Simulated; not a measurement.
What r²SCAN and CCSD(T) cost for AgGeH4SO

AgGeH4SO has 8 atoms, and is taken here with a charge of +1 and with spin multiplicity 1. A run at the CCSD(T)/def2-SVP level (115 basis functions) needed 24 s, on 2 threads of an Arm Neoverse V2. Every run below took under a minute.

Neighbour distances include: Ag–S 2.63 Å, Ag–O 2.37 Å, Ge–S 2.29 Å, Ge–O 1.83 Å. Single points, computed with an electronic-structure code. Settings: core potential. Hardware for each run: 2 threads of an Arm Neoverse V2.

Method   Basis                       Energy (hartree)  Correlation energy (hartree)  HOMO–LUMO gap (eV)  Wall time  Notes
PBE0     def2-TZVPD (216 functions)  −2699.19786       –                             5.60                9.6 s      also forces
MP2      def2-TZVPP (233 functions)  −2697.44417       −1.32324                      –                   6.6 s      15 frozen orbitals
CCSD(T)  def2-SVP (115 functions)    −2696.49546       −0.90586                      –                   24 s       15 frozen orbitals

No ratio to PBE0/def2-TZVPD is drawn for MP2/def2-TZVPP or CCSD(T)/def2-SVP, since the runs differ in settings.

Another geometry was used too. Neighbour distances include: Ag–S 2.57 Å, Ag–O 2.54 Å, Ge–S 2.26 Å, Ge–O 1.79 Å. Single point, computed with an electronic-structure code. Settings: def2-SVP (115 functions); no search from other starts; core potential. r²SCAN-D4 took 2.3 s on 2 threads of an Arm Neoverse V2. Result: energy −2699.13296 hartree.

The CCSD(T)/def2-SVP run was launched with:
    dft run input.yaml --threads 2 --pin off --max-ram 4350MiB --events-out events.jsonl --progress --plain --runs-dir runs

Times are wall-clock times, each measured once on a host shared with other jobs, which makes it rough. The times of the program are those of a development build of December 2026. Unless noted, its times include a search for a lower state from other starts. Results belong to these settings; their convergence is not shown here.
